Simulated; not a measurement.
What PBE and r²SCAN cost for MnB5

The system is a crystal of composition MnB5. A run at the r²SCAN level (6 atoms, 12×12×6 k mesh) finished in 3.0 min, on 1 thread of an AMD EPYC (Zen 3). Every run below took under ten minutes.

Cell: 6 atoms, space group P-6m2, edges of 2.936, 2.936 and 6.060 Å, angles of 90°, 90° and 120°, 7.54 Å³ per atom. Single points with forces, stress and populations, run with an electronic-structure code. Settings: a 12×12×6 k mesh; spin-polarised. Each run used 1 thread of an AMD EPYC (Zen 3).

Method  Basis        Gap (eV)  Pressure (GPa)  Largest force (eV/Å)  Net moment (μB)  Wall time  Notes
PBE     PAW, 420 eV  none      0.0             0.002                 2.15             6.8 min    also bands on a path, DOS, Bader charges and fields on a grid
r²SCAN  PAW, 500 eV  none      4.6             0.505                 2.98             3.0 min

No ratio is drawn from the two times, since the runs differ in settings.

The r²SCAN run was launched with:
    dft run input.yaml --threads 1 --pin off --max-ram 2560MiB --backend cpu --events-out ev --progress --plain --runs-dir out

Each time is the wall time of a single run on a shared host, where other jobs can slow it. The times of the program are those of a development build of December 2026. With spin, its times can include a search for a lower state. Some runs may not have reached the lowest state. Results belong to these settings; their convergence is not shown here.
